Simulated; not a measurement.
# MgCu4Sn at 3 levels of theory: results, times and hardware

The system is a crystal of composition MgCu4Sn. A relaxation of the atoms at the r²SCAN level (6 atoms, 10×10×10 k mesh) took 2.9 min, on 1 thread of a virtual AMD Turin (Zen 5). Every run below took under five minutes.

Starting cell: 6 atoms, space group F-43m, edges of 4.979 Å, angles of 60°, 14.55 Å³ per atom. Relaxations of the atoms, run with an electronic-structure code. Settings: a 10×10×10 k mesh; no spin polarisation.

| Method | Basis | Gap (eV) | Wall time | Hardware | Notes |
| --- | --- | --- | --- | --- | --- |
| PBE | PAW, 420 eV | none | 80 s | 1 thread, Arm Neoverse V2 |  |
| PBEsol | PAW, 420 eV | none | 85 s | 1 thread, Arm Neoverse V1 |  |
| r²SCAN | PAW, 500 eV | none | 2.9 min | 1 thread, virtual AMD Turin (Zen 5) | also fields on a grid |

No ratio to PBE is drawn for r²SCAN, since the runs differ in hardware and settings.

The r²SCAN run was launched with `dft run input.yaml --threads 1 --pin off --max-ram 2560MiB --backend cpu --events-out ev --progress --plain --runs-dir out`.

Times are wall-clock times, each measured once on a shared host, where other jobs can slow it. The times of the program are those of a development build of December 2026. The results hold for the settings shown, and need not be converged.
